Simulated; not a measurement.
# C3HFNa at 2 levels of theory: results, times and hardware

C3HFNa (SMILES FC#C[CH+][Na]) has 6 atoms, and is taken here with a charge of +1 and with spin multiplicity 1. A run at the r²SCAN-D4/def2-SVP level (76 basis functions) finished in 1.3 s, on 2 threads of an Arm Neoverse V1.

Neighbour distances: Na–C 2.52 Å, C–F 1.26 Å, C–C 1.25 to 1.31 Å, C–H 1.09 Å. Single points, computed with an electronic-structure code. Each run used 2 threads of an Arm Neoverse V1.
- r²SCAN-D4 (def2-SVP, 76 functions; no search from other starts): 1.3 s; energy −376.30059 hartree
- HF (STO-3G, 30 functions): 0.14 s; energy −370.40475 hartree

No cost ratio is given, since the runs differ in settings.

The r²SCAN-D4/def2-SVP run was launched with `dft run input.yaml --threads 2 --pin off --max-ram 4350MiB --events-out events.jsonl --progress --plain --runs-dir runs`.

Each time is the wall time of a single run on a host shared with other jobs, which makes it rough. The program was a development build of December 2026, and later builds may differ in speed. Unless noted, its times include a search for a lower state from other starts. Results belong to these settings; their convergence is not shown here.
